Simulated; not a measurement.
# CH2BrFSn: results and run times by method

CH2BrFSn (SMILES F[CH2][Sn][Br]) has 6 atoms, and is taken here as neutral and with spin multiplicity 1. A run at the CCSD(T)/def2-SVP level (96 basis functions) took 41 s, on 1 thread of an AMD EPYC (Zen 3). Every run below took under a minute.

Neighbour distances: Sn–Br 2.55 Å, Sn–C 2.23 Å, C–F 1.38 Å, C–H 1.11 Å. Single points, run with an electronic-structure code. Settings: core potential. Each one ran with 1 thread of an AMD EPYC (Zen 3).

| Method | Basis | Energy (hartree) | Correlation energy (hartree) | HOMO–LUMO gap (eV) | Dipole (D) | Wall time | Notes |
| --- | --- | --- | --- | --- | --- | --- | --- |
| PBE0 | def2-TZVPD (208 functions) | −2927.27140 | – | 3.74 | 1.47 | 38 s | also forces |
| MP2 | def2-TZVPP (188 functions) | −2925.32968 | −0.99483 | – | – | 22 s | 15 frozen orbitals |
| CCSD(T) | def2-SVP (96 functions) | −2924.51972 | −0.68156 | – | – | 41 s | 15 frozen orbitals |

No ratio to PBE0/def2-TZVPD is drawn for MP2/def2-TZVPP or CCSD(T)/def2-SVP, since the runs differ in settings.

Another geometry was used too. Neighbour distances: Sn–Br 2.51 Å, Sn–C 2.31 Å, C–F 1.40 Å, C–H 1.10 Å. Single point, run with an electronic-structure code. Settings: def2-SVP (96 functions); no search from other starts; core potential. r²SCAN-D4 took 8.1 s on 1 thread of an AMD EPYC (Zen 3). Result: energy −2927.21566 hartree.

The CCSD(T)/def2-SVP run was launched with `dft run input.yaml --threads 1 --pin off --max-ram 2610MiB --events-out events.jsonl --progress --plain --runs-dir runs`.

Times are wall-clock times, each measured once on a host shared with other jobs, which makes it rough. The program was a development build of December 2026, and later builds may differ in speed. Unless noted, its times include a search for a lower state from other starts. Results belong to these settings; their convergence is not shown here.
